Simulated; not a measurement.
The cost of calculations on Cs2H

Cs2H has 3 atoms, and is taken here with a charge of +1 and with spin multiplicity 3, which need not be its ground state. A run at the PBE0-D4/def2-TZVP level (64 basis functions) took 1.2 s, on 4 threads of an Arm Neoverse V2. Every run below took under ten seconds.

Neighbour distances: Cs–Cs 4.55 Å, Cs–H 2.68 Å. Single points, run with an electronic-structure code. Settings: def2-TZVP (64 functions); unrestricted; no search from other starts; core potential. Hardware for each run: 4 threads of an Arm Neoverse V2.

Method     Energy (hartree)  Wall time  Notes
PBE-D4     −40.64952         1.1 s      started from an earlier run
r²SCAN-D4  −40.65845         2.4 s      started from an earlier run
PBE0-D4    −40.63739         1.2 s

No ratio to PBE-D4 is drawn for r²SCAN-D4 or PBE0-D4, because of different settings or a start from an earlier run.

The PBE0-D4 run was launched with:
    dft run in.yaml --threads 4 --pin off --events-out ev --progress --plain --max-ram 3916MiB

Each time is the wall time of a single run on a shared host, where other jobs can slow it. The times of the program are those of a development build of December 2026. Results belong to these settings; their convergence is not shown here.
